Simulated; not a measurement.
# How long does r²SCAN take for LiHS?

The system is a periodic cell of composition LiHS. A run at the r²SCAN level (24 atoms, 3×7×4 k mesh) took 98 s, on 1 thread of an Intel Xeon Platinum 8488C (Sapphire Rapids). Every run below took under five minutes.

Cell: 24 atoms, space group Pcca, edges of 12.331, 3.957 and 7.916 Å, angles of 90°, 16.10 Å³ per atom. Single points with forces, stress, populations and field gradients, computed with an electronic-structure code. Settings: a 3×7×4 k mesh; no spin polarisation. Hardware for each run: 1 thread of an Intel Xeon Platinum 8488C (Sapphire Rapids).

| Method | Basis | Gap (eV) | Pressure (GPa) | Largest force (eV/Å) | Wall time |
| --- | --- | --- | --- | --- | --- |
| PBE | PAW, 420 eV | 3.48 | 0.1 | 0.109 | 47 s |
| r²SCAN | PAW, 500 eV | 3.95 | −0.7 | 0.224 | 98 s |

No ratio is drawn from the two times, since the runs differ in settings.

The r²SCAN run was launched with `dft run input.yaml --threads 1 --pin off --max-ram 2560MiB --backend cpu --events-out ev --progress --plain --runs-dir out`.

Times are wall-clock times, each measured once on a host shared with other jobs, which makes it rough. The times of the program are those of a development build of December 2026. Gaps are read on the k mesh, which can miss the band edges. The results hold for the settings shown, and need not be converged.
